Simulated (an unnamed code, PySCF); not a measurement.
# The cost of calculations on CH3F3Sn

CH3F3Sn has 8 atoms, and is taken here as neutral and with spin multiplicity 1. A run at the CCSD(T)/def2-TZVP level (192 basis functions) finished in 90 s in the unnamed code, on 4 threads of an Arm Neoverse V2, building on an earlier run.

Neighbour distances: Sn–F 1.92 Å, Sn–C 2.11 Å, C–H 1.10 Å. Single points, computed with the unnamed code. Settings: def2-TZVP (192 functions); no search from other starts; core potential; started from an earlier run. Hardware for each run: 4 threads of an Arm Neoverse V2.

| Method | Energy (hartree) | Correlation energy (hartree) | HOMO–LUMO gap (eV) | Dipole (D) | Wall time | Notes |
| --- | --- | --- | --- | --- | --- | --- |
| PBE-D4 | −553.66677 | – | 5.65 | – | 1.2 s |  |
| revPBE-D4 | −553.94629 | – | 5.70 | – | 1.2 s |  |
| B97M-V | −553.89581 | – | 6.29 | – | 5.0 s |  |
| r²SCAN-D4 | −553.93874 | – | 6.30 | – | 2.5 s |  |
| HF | −551.53507 | – | 15.25 | – | 0.95 s |  |
| BHLYP-D4 | −553.79865 | – | 10.52 | – | 1.8 s |  |
| PBE0-D4 | −553.67325 | – | 8.20 | 4.86 | 2.5 s | also forces |
| r²SCAN0-D4 | −553.85997 | – | 8.62 | – | 2.9 s |  |
| PBE-QIDH | −553.43167 | – | – | – | 3.2 s | 8 frozen orbitals |
| RPA@PBE | −553.29801 | −1.84406 | – | – | 3.2 s | 8 frozen orbitals |
| CCSD(T) | −552.81891 | −1.28383 | – | – | 90 s | 8 frozen orbitals |

No ratio to PBE-D4 is drawn for the higher levels, because of different settings or a start from an earlier run.

Another geometry was used too. Neighbour distances: Sn–F 1.90 Å, Sn–C 2.10 Å, C–H 1.09 Å. Single points, computed with PySCF 2.14.0. Settings: density fitting; core potential. Each one ran with 2 threads of an AMD EPYC 7R43 (Zen 3).

| Method | Basis | Energy (hartree) | Correlation energy (hartree) | HOMO–LUMO gap (eV) | Dipole (D) | Notes |
| --- | --- | --- | --- | --- | --- | --- |
| PBE-D4 | def2-TZVPP (216 functions) | −553.66678 | – | 5.84 | 4.52 |  |
| r²SCAN-D4 | def2-TZVPP (216 functions) | −553.94058 | – | 6.50 | 4.64 |  |
| ωB97M-V | def2-TZVPP (216 functions) | −553.86072 | – | 12.65 | 4.67 |  |
| PBE-QIDH | def2-TZVPP (216 functions) | −553.43769 | – | – | – | 8 frozen orbitals |
| MP2 | def2-TZVPP (216 functions) | −552.78801 | −1.24904 | – | – | 8 frozen orbitals |
| CCSD(T) | def2-SVP (97 functions) | −551.93803 | −0.85306 | – | – | 8 frozen orbitals |

The CCSD(T)/def2-TZVP run was launched with `dft run in.yaml --threads 4 --pin off --events-out ev --progress --plain --max-ram 3916MiB`.

Times are wall-clock times, each measured once on a shared host, where other jobs can slow it. The times of the unnamed code are those of a development build of December 2026. Results belong to these settings; their convergence is not shown here.
